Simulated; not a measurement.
# C3H6B2N2 at 3 levels of theory: results, times and hardware

C3H6B2N2 (SMILES Bc1cc(B)[nH]n1) has 13 atoms, and is taken here as neutral and with spin multiplicity 1. A run at the CCSD(T)/def2-SVP level (128 basis functions) needed 57 s, on 2 threads of an AMD EPYC (Zen 3). Every run below took under a minute.

Neighbour distances include: N–N 1.30 Å, C–N 1.37 to 1.39 Å, C–C 1.40 to 1.42 Å, B–C 1.52 to 1.53 Å. Single points, computed with an electronic-structure code. Hardware for each run: 2 threads of an AMD EPYC (Zen 3).

| Method | Basis | Energy (hartree) | Correlation energy (hartree) | Wall time | Notes |
| --- | --- | --- | --- | --- | --- |
| MP2 | def2-TZVPP (301 functions) | −276.48940 | −1.07432 | 28 s | 7 frozen orbitals |
| CCSD(T) | def2-SVP (128 functions) | −276.07300 | −0.96436 | 57 s | 7 frozen orbitals |

No ratio is drawn from the two times, since the runs differ in settings.

Another geometry was used too. Neighbour distances include: N–N 1.31 Å, C–N 1.35 to 1.37 Å, C–C 1.39 to 1.41 Å, B–C 1.52 to 1.53 Å. Single point, run with an electronic-structure code. Settings: def2-SVP (128 functions); no search from other starts. r²SCAN-D4 took 6.6 s on 2 threads of an AMD EPYC (Zen 3). Result: energy −276.71189 hartree, HOMO–LUMO gap 4.30 eV.

The CCSD(T)/def2-SVP run was launched with `dft run input.yaml --threads 2 --pin off --max-ram 5220MiB --events-out events.jsonl --progress --plain --runs-dir runs`.

Times are wall-clock times, each measured once on a shared host, where other jobs can slow it. The times of the program are those of a development build of December 2026. Unless noted, its times include a search for a lower state from other starts. Results belong to these settings; their convergence is not shown here.
